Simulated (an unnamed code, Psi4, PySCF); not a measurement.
# Timings for CN: PBE, CCSD(T) and more

CN (SMILES [C-]#N) has 2 atoms, and is taken here with a charge of −1 and with spin multiplicity 1. A run at the CCSD(T)/def2-QZVPPD level (124 basis functions) took 1.6 s in the unnamed code, on 2 threads of an Intel Xeon 6975P-C (Granite Rapids).

Neighbour distances: C–N 1.17 Å. Single points, run with the unnamed code.

| Method | Basis | Energy (hartree) | Correlation energy (hartree) | HOMO–LUMO gap (eV) | Wall time | Hardware | Notes |
| --- | --- | --- | --- | --- | --- | --- | --- |
| PBE | aug-cc-pVTZ (92 functions) | −92.77834 | – | 4.43 | 1.8 s | 1 thread, Arm Neoverse V1 |  |
| SVWN5 | aug-cc-pVTZ (92 functions) | −92.09550 | – | 4.65 | 1.4 s | 1 thread, Arm Neoverse V1 |  |
| r²SCAN | aug-cc-pVTZ (92 functions) | −92.83474 | – | 5.40 | 3.6 s | 1 thread, Arm Neoverse V1 |  |
| HF | aug-cc-pVTZ (92 functions) | −92.34258 | – | 10.94 | 1.1 s | 1 thread, Arm Neoverse V1 |  |
| B3LYP | aug-cc-pVTZ (92 functions) | −92.89555 | – | 5.89 | 2.1 s | 1 thread, Arm Neoverse V1 |  |
| PBE0 | aug-cc-pVTZ (92 functions) | −92.77451 | – | 6.23 | 2.0 s | 1 thread, Arm Neoverse V1 |  |
| ωB97M-V | aug-cc-pVTZ (92 functions) | −92.87013 | – | 9.05 | 12 s | 1 thread, Arm Neoverse V1 |  |
| B2PLYP | aug-cc-pVTZ (92 functions) | −92.82597 | – | – | 2.8 s | 1 thread, Arm Neoverse V1 | 2 frozen orbitals |
| MP2 | aug-cc-pVTZ (92 functions) | −92.69228 | −0.34970 | – | 1.3 s | 1 thread, Arm Neoverse V1 | 2 frozen orbitals |
| RPA@PBE | aug-cc-pVTZ (92 functions) | −92.86327 | −0.53796 | – | 3.3 s | 1 thread, Arm Neoverse V1 | 2 frozen orbitals |
| SC-NEVPT2(2,3) | def2-mTZVP (38 functions) | −92.63381 | – | – | 1.2 s | 1 thread, Arm Neoverse V1 |  |
| CCSD(T) | aug-cc-pVTZ (92 functions) | −92.71266 | −0.37008 | – | 4.2 s | 1 thread, Arm Neoverse V1 | 2 frozen orbitals |
| CCSD(T) | def2-QZVPPD (124 functions) | −92.73248 | −0.38399 | – | 1.6 s | 2 threads, Intel Xeon 6975P-C (Granite Rapids) | 2 frozen orbitals |
| CCSDT | STO-3G (10 functions) | −91.07782 | −0.14031 | – | 0.28 s | 1 thread, Arm Neoverse V1 | 2 frozen orbitals |
| CCSDT(Q) | STO-3G (10 functions) | −91.07888 | −0.14137 | – | 0.44 s | 1 thread, Arm Neoverse V1 | 2 frozen orbitals |
| CCSDTQ | STO-3G (10 functions) | −91.07888 | −0.14136 | – | 2.5 s | 1 thread, Arm Neoverse V1 | 2 frozen orbitals |
| full CI | STO-3G (10 functions) | −91.07900 | – | – | 0.14 s | 1 thread, Arm Neoverse V1 | 2 frozen orbitals |

At the same numerical settings on the same kind of machine, B2PLYP/aug-cc-pVTZ took about 1.5 times as long as PBE/aug-cc-pVTZ, MP2/aug-cc-pVTZ about 0.70 times and RPA@PBE/aug-cc-pVTZ about 1.8 times. A ratio under one can come from fewer iterations or a quieter host. No ratio to PBE/aug-cc-pVTZ is drawn for some of the others, since the runs differ in hardware or settings. The highest filled level lies above zero in at least one run, where the extra charge is then held only by the finite basis. MP2/aug-cc-pVTZ gives 94 % of the correlation energy of CCSD(T)/aug-cc-pVTZ.

The geometry is the same as above. Single points, run with PySCF 2.14.0.

| Method | Basis | Energy (hartree) | Correlation energy (hartree) | HOMO–LUMO gap (eV) | Hardware | Notes |
| --- | --- | --- | --- | --- | --- | --- |
| PBE | aug-cc-pVTZ (92 functions) | −92.77834 | – | 4.43 | 1 thread, Arm Neoverse V2 |  |
| r²SCAN | aug-cc-pVTZ (92 functions) | −92.83474 | – | 5.40 | 1 thread, Arm Neoverse V2 |  |
| PBE0 | aug-cc-pVTZ (92 functions) | −92.77451 | – | 6.23 | 1 thread, Arm Neoverse V2 |  |
| B2PLYP | aug-cc-pVTZ (92 functions) | −92.82597 | – | – | 1 thread, Arm Neoverse V2 | 2 frozen orbitals |
| MP2 | STO-3G (10 functions) | −91.07372 | −0.13620 | – | 1 thread, Arm Neoverse V1 | 2 frozen orbitals |
| CISD | STO-3G (10 functions) | −91.06778 | −0.13027 | – | 1 thread, Arm Neoverse V1 | 2 frozen orbitals |
| G₀W₀@TPSSh | cc-pVQZ (110 functions) | – | – | 13.98 | 1 thread, Arm Neoverse V2 |  |
| CCSD(T) | aug-cc-pVTZ (92 functions) | −92.71266 | −0.37008 | – | 1 thread, Arm Neoverse V2 | 2 frozen orbitals |
| CCSDTQ | STO-3G (10 functions) | −91.07888 | −0.14136 | – | 1 thread, Arm Neoverse V1 | 2 frozen orbitals |

The highest filled level lies above zero in at least one run, where the extra charge is then held only by the finite basis. The GW gap is that between quasiparticle levels.

Neighbour distances at the start: C–N 1.17 Å. Geometry optimisations, run with the unnamed code.

| Method | Basis | Energy (hartree) | Correlation energy (hartree) | Wall time | Hardware | Notes |
| --- | --- | --- | --- | --- | --- | --- |
| PBE-D4 | def2-TZVPPD (74 functions) | −92.78005 | – | 1.1 s | 1 thread, Intel Xeon 6975P-C (Granite Rapids) |  |
| r²SCAN-D4 | def2-TZVPPD (74 functions) | −92.83570 | – | 1.9 s | 1 thread, Intel Xeon 6975P-C (Granite Rapids) |  |
| B2PLYP | def2-TZVPPD (74 functions) | −92.82566 | – | 3.7 s | 1 thread, Intel Xeon 6975P-C (Granite Rapids) | 2 frozen orbitals |
| MP2 | def2-TZVPPD (74 functions) | −92.68862 | −0.34657 | 9.4 s | 1 thread, AMD EPYC 7571 | 2 frozen orbitals |
| CCSD(T) | aug-cc-pV(T+d)Z | −92.71311 | −0.37219 | 18 s | 2 threads, Intel Xeon 6975P-C (Granite Rapids) | 2 frozen orbitals |

No ratio to PBE-D4/def2-TZVPPD is drawn for the higher levels, because of different hardware or settings or possibly different numbers of steps.

Neighbour distances: C–N 1.17 Å. Single points, computed with Psi4 1.11.

| Method | Basis | Energy (hartree) | Correlation energy (hartree) | HOMO–LUMO gap (eV) | Hardware | Notes |
| --- | --- | --- | --- | --- | --- | --- |
| PBE | aug-cc-pVTZ (92 functions) | −92.77834 | – | 4.43 | 1 thread, Intel Xeon Platinum 8259CL (Cascade Lake) | also forces |
| r²SCAN | aug-cc-pVTZ (92 functions) | −92.83474 | – | 5.40 | 1 thread, Intel Xeon Platinum 8488C (Sapphire Rapids) | also forces |
| HF | aug-cc-pVTZ (92 functions) | −92.34258 | – | 10.94 | 1 thread, AMD EPYC 7R43 (Zen 3) |  |
| PBE0 | aug-cc-pVTZ (92 functions) | −92.77451 | – | 6.23 | 1 thread, Intel Xeon Platinum 8488C (Sapphire Rapids) | also forces |
| B2PLYP | aug-cc-pVTZ (92 functions) | −92.82597 | – | – | 1 thread, Intel Xeon Platinum 8488C (Sapphire Rapids) | 2 frozen orbitals; density fitting for correlation |
| MP2 | aug-cc-pVTZ (92 functions) | −92.69228 | −0.34970 | – | 1 thread, AMD EPYC 7R43 (Zen 3) | 2 frozen orbitals |
| MP4 | def2-TZVPPD (74 functions) | −92.71317 | −0.36886 | – | 1 thread, Intel Xeon Platinum 8488C (Sapphire Rapids) | 2 frozen orbitals; density fitting |
| CCSD | aug-cc-pVTZ (92 functions) | −92.69278 | −0.35020 | – | 1 thread, AMD EPYC 7R43 (Zen 3) | 2 frozen orbitals |

The highest filled level lies above zero in at least one run, where the extra charge is then held only by the finite basis. MP2/aug-cc-pVTZ gives 100 % of the correlation energy of CCSD/aug-cc-pVTZ.

The CCSD(T)/def2-QZVPPD run was launched with `dft run input.yaml --threads 2 --pin off --max-ram 5120MiB --backend cpu --events-out ev --progress --plain --runs-dir out`.

Each time is the wall time of a single run on a host shared with other jobs, which makes it rough. The times of the unnamed code are those of a development build of December 2026. Unless noted, its times include a search for a lower state from other starts. The results hold for the settings shown, and need not be converged.
